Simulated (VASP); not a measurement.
How long does r²SCAN take for Be4CrAl?

The system is a crystal of composition Be4CrAl. A run at the r²SCAN level (6 atoms, 10×10×10 k mesh) finished in 15 min in VASP, with 1 MPI rank on an Intel Xeon Platinum 8488C (Sapphire Rapids).

Cell: 6 atoms, space group F-43m, edges of 4.364 Å, angles of 60°, 9.79 Å³ per atom. Single points with forces, stress and populations, run with VASP 6.6.1. Settings: a 10×10×10 k mesh; spin-polarised.

Method  Basis                        Gap (eV)  Pressure (GPa)  Largest force (eV/Å)  Net moment (μB)  Wall time  Hardware                                                 Notes
PBE     PAW (Al, Be, Cr_pv), 600 eV  none      0.0             0.006                 3.00             2.2 min    1 MPI rank, Intel Xeon Platinum 8375C (Ice Lake)
PBEsol  PAW (Al, Be, Cr_pv), 600 eV  none      −2.4            0.003                 3.00             2.0 min    1 MPI rank, Intel Xeon Platinum 8375C (Ice Lake)
r²SCAN  PAW (Al, Be, Cr_pv), 660 eV  none      −0.3            0.022                 3.00             15 min     1 MPI rank, Intel Xeon Platinum 8488C (Sapphire Rapids)  also fields on a grid

No ratio to PBE is drawn for r²SCAN, since the runs differ in hardware and settings. The time of r²SCAN includes a first step with PBE, which took 5.0 min. A busy host probably lengthened the run of r²SCAN.

Each step of the r²SCAN run was launched with:
    mpirun -np 1 vasp_std > vasp.out

Times are wall-clock times, each measured once on a shared host, where other jobs can slow it. The results hold for the settings shown, and need not be converged.
